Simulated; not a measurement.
# Timings for C2H4O2: PBE, MP2 and more

C2H4O2 has 8 atoms, and is taken here with a charge of +1 and with spin multiplicity 2. A run at the MP2/def2-QZVPP level (344 basis functions) needed 46 s, on 4 threads of an Intel Xeon at 2.7 GHz. Every run below took under a minute.

Neighbour distances: C–O 1.39 Å, C–C 1.90 Å, C–H 1.11 Å. Single points, computed with an electronic-structure code. Settings: unrestricted. Hardware for each run: 4 threads of an Intel Xeon at 2.7 GHz.

| Method | Basis | Energy (hartree) | Correlation energy (hartree) | Wall time | Notes |
| --- | --- | --- | --- | --- | --- |
| LDA | def2-TZVPP | −226.95961 | – | 0.90 s |  |
| PBE-D4 | def2-TZVPP | −228.50280 | – | 1.5 s |  |
| r²SCAN-D4 | def2-TZVPP | −228.63147 | – | 2.2 s |  |
| B3LYP-D4 | def2-TZVPP | −228.74882 | – | 2.0 s |  |
| PBE0-D4 | def2-SVP (76 functions) | −228.22851 | – | 0.72 s |  |
| ωB97M-V | def2-TZVPP | −228.65854 | – | 4.1 s |  |
| B2PLYP | def2-TZVPP | −228.57192 | – | 5.0 s | 4 frozen orbitals |
| MP2 | def2-QZVPP (344 functions) | −228.28588 | −0.79943 | 46 s | 4 frozen orbitals |
| CCSD(T) | def2-TZVPP | −228.30377 | −0.82755 | 39 s | 4 frozen orbitals |

No ratio to PBE-D4/def2-TZVPP is drawn for the higher levels, because of different settings or searches for a lower state. The T1 diagnostic reaches 0.084, so coupled cluster is less dependable here than usual.

The MP2/def2-QZVPP run was launched with `dft run input.yaml --threads 4 --pin off --max-ram 10240MiB --backend cpu --events-out ev --progress --plain --runs-dir out`.

Each time is the wall time of a single run on a shared host, where other jobs can slow it. The times of the program are those of a development build of December 2026. Unless noted, its times include a search for a lower state from other starts. Results belong to these settings; their convergence is not shown here.
